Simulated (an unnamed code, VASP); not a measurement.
# KTiF3 at 2 levels of theory: results, times and hardware

The system is a crystal of composition KTiF3. A run at the HSE06 level (5 atoms, 3×3×3 k mesh) finished in 21 min in VASP, with 1 MPI rank on an Intel Xeon.

Starting cell: 5 atoms, space group Pm-3m, edges of 4.336 Å, angles of 90°, 16.31 Å³ per atom. Relaxation of cell and atoms, run with the unnamed code. Settings: plane waves to 500 eV with PAW; a 4×4×4 k mesh; spin-polarised; r²SCAN. Result: relaxed volume 14.52 Å³/atom, no gap, net moment 2.00 μB.

Another cell: 5 atoms, space group Pm-3m, edges of 4.183 Å, angles of 90°, 14.64 Å³ per atom. Single point with populations, run with VASP 6.6.1. Settings: plane waves to 520 eV with PAW (F, K_sv, Ti_sv); a 3×3×3 k mesh; spin-polarised. HSE06 took 21 min with 1 MPI rank on an Intel Xeon. Result: no gap, pressure 0.8 GPa, net moment 2.00 μB.

The time of HSE06 includes a first step with PBE, which took 16 s.

Each step of the HSE06 run was launched with `mpirun -np 1 vasp_std > vasp.out`.

Each time is the wall time of a single run on a host shared with other jobs, which makes it rough. The unnamed code was a development build of December 2026. The 3×3×3 mesh is coarse, and a denser one would cost more. Results belong to these settings; their convergence is not shown here.
